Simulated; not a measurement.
# C2H8SiSn at 8 levels of theory: results, times and hardware

C2H8SiSn (SMILES C=C[SiH2][SnH3]) has 12 atoms, and is taken here as neutral and with spin multiplicity 1. A run at the CCSD(T)/def2-TZVPP level (266 basis functions) finished in 64 s, on 4 threads of an Intel Xeon 6975P-C (Granite Rapids).

Neighbour distances include: Sn–Si 2.57 Å, Si–C 1.86 Å, C–C 1.33 Å, Sn–H 1.71 Å. Single points, computed with an electronic-structure code. Settings: core potential. Each one ran with 4 threads of an Intel Xeon 6975P-C (Granite Rapids).

| Method | Basis | Energy (hartree) | Correlation energy (hartree) | HOMO–LUMO gap (eV) | Dipole (D) | Wall time | Notes |
| --- | --- | --- | --- | --- | --- | --- | --- |
| PBE-D4 | def2-TZVPP (266 functions) | −584.54520 | – | 4.69 | 1.04 | 1.9 s | also forces |
| r²SCAN-D4 | def2-TZVPP (266 functions) | −584.81500 | – | 5.10 | 1.07 | 2.7 s | also forces |
| PBE0-D4 | def2-TZVPP (266 functions) | −584.59982 | – | 6.65 | – | 2.3 s |  |
| ωB97M-V | def2-TZVPP (266 functions) | −584.68312 | – | 10.58 | 1.11 | 7.0 s | also forces |
| ωB97X-V | def2-TZVPP (266 functions) | −584.72563 | – | 10.94 | – | 5.0 s |  |
| B2PLYP | def2-TZVPP (266 functions) | −584.39932 | – | – | – | 4.4 s | 11 frozen orbitals |
| MP2 | def2-QZVPP (506 functions) | −583.72256 | −1.03096 | – | – | 17 s | 11 frozen orbitals |
| CCSD(T) | def2-TZVPP (266 functions) | −583.54442 | −0.86703 | – | – | 64 s | 11 frozen orbitals |

On like hardware and at like settings, r²SCAN-D4/def2-TZVPP took about 1.4 times as long as PBE-D4/def2-TZVPP, and ωB97M-V/def2-TZVPP about 3.7 times. No ratio to PBE-D4/def2-TZVPP is drawn for the other higher levels, since the runs differ in settings.

The CCSD(T)/def2-TZVPP run was launched with `dft run in.yaml --threads 4 --pin off --events-out ev --progress --plain --max-ram 10444MiB`.

Each time is the wall time of a single run on a shared host, where other jobs can slow it. The program was a development build of December 2026, and later builds may differ in speed. Unless noted, its times include a search for a lower state from other starts. The results hold for the settings shown, and need not be converged.
